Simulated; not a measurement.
# Timings for Na9: PBE, CCSD(T) and more

Na9 has 9 atoms, and is taken here with a charge of −1 and with spin multiplicity 1. A run at the CCSD(T)/def2-SVPD level (162 basis functions) needed 3.1 min, on 4 threads of an Arm Neoverse V2, building on an earlier run. Every run below took under five minutes.

Neighbour distances: Na–Na 3.34 to 3.99 Å. Single points, computed with an electronic-structure code. Settings: no search from other starts; started from an earlier run. Hardware for each run: 4 threads of an Arm Neoverse V2.

| Method | Basis | Energy (hartree) | Correlation energy (hartree) | HOMO–LUMO gap (eV) | Wall time | Notes |
| --- | --- | --- | --- | --- | --- | --- |
| BLYP | def2-TZVPD (315 functions) | −1460.71569 | – | 0.60 | 9.5 s |  |
| PBE | def2-TZVPD (315 functions) | −1459.70248 | – | 0.61 | 13 s | also forces |
| r²SCAN | def2-TZVPD (315 functions) | −1460.43515 | – | 0.67 | 21 s |  |
| HSE06 | def2-TZVPD (315 functions) | −1459.77723 | – | 0.77 | 23 s |  |
| PBE0 | def2-TZVPD (315 functions) | −1459.81993 | – | 1.32 | 24 s |  |
| r²SCAN0 | def2-TZVPD (315 functions) | −1460.37191 | – | 1.33 | 25 s |  |
| MP2 | def2-TZVPD (315 functions) | −1458.35604 | −1.63726 | – | 19 s | 9 frozen orbitals |
| CCSD(T) | def2-SVPD (162 functions) | −1456.38962 | −0.19906 | – | 3.1 min | 9 frozen orbitals |

No ratio to PBE/def2-TZVPD is drawn for the higher levels, since the runs differ in settings. The highest filled level lies above zero in at least one run, where the extra charge is then held only by the finite basis.

The CCSD(T)/def2-SVPD run was launched with `dft run in.yaml --threads 4 --pin off --events-out ev --progress --plain --max-ram 4787MiB`.

Times are wall-clock times, each measured once on a shared host, where other jobs can slow it. The times of the program are those of a development build of December 2026. The results hold for the settings shown, and need not be converged.
